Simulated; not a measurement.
# The cost of calculations on H

The system is a periodic cell of composition H. A run at the HSE06 level (1 atom, 1×1×1 k mesh) needed 6.7 s, on 4 threads of an Arm Neoverse V1. Every run below took under five minutes.

Cell: 1 atom, edges of 14.000, 14.400 and 14.800 Å, angles of 90°. Single points, run with an electronic-structure code. Settings: a 1×1×1 k mesh; spin-polarised; symmetry off. Hardware for each run: 4 threads of an Arm Neoverse V1.
- PBE (plane waves to 420 eV with PAW (another set)): 6.5 s; gap 7.46 eV, net moment 1.00 μB
- r²SCAN (plane waves to 500 eV with PAW (another set)): 4.3 min; gap 7.41 eV, net moment 1.00 μB
- HSE06 (plane waves to 420 eV with PAW (another set); also fields on a grid): 6.7 s; gap 8.61 eV, net moment 1.00 μB
- r²SCAN0 (plane waves to 500 eV with PAW (another set)): 93 s; gap 8.94 eV, net moment 1.00 μB
- r²SCANh (plane waves to 500 eV with PAW (another set)): 93 s; gap 8.12 eV, net moment 1.00 μB

No ratio to PBE is drawn for the higher levels, since the runs differ in settings. From PBE to HSE06 the gap goes from 7.46 to 8.61 eV.

The HSE06 run was launched with `dft run input.yaml --threads 4 --pin off --max-ram 10240MiB --backend cpu --events-out ev --progress --plain --runs-dir out`.

Each time is the wall time of a single run on a host shared with other jobs, which makes it rough. The times of the program are those of a development build of December 2026. With spin, its times can include a search for a lower state. Gaps lie between the cell's highest filled and lowest empty level on the k mesh. Results belong to these settings; their convergence is not shown here.
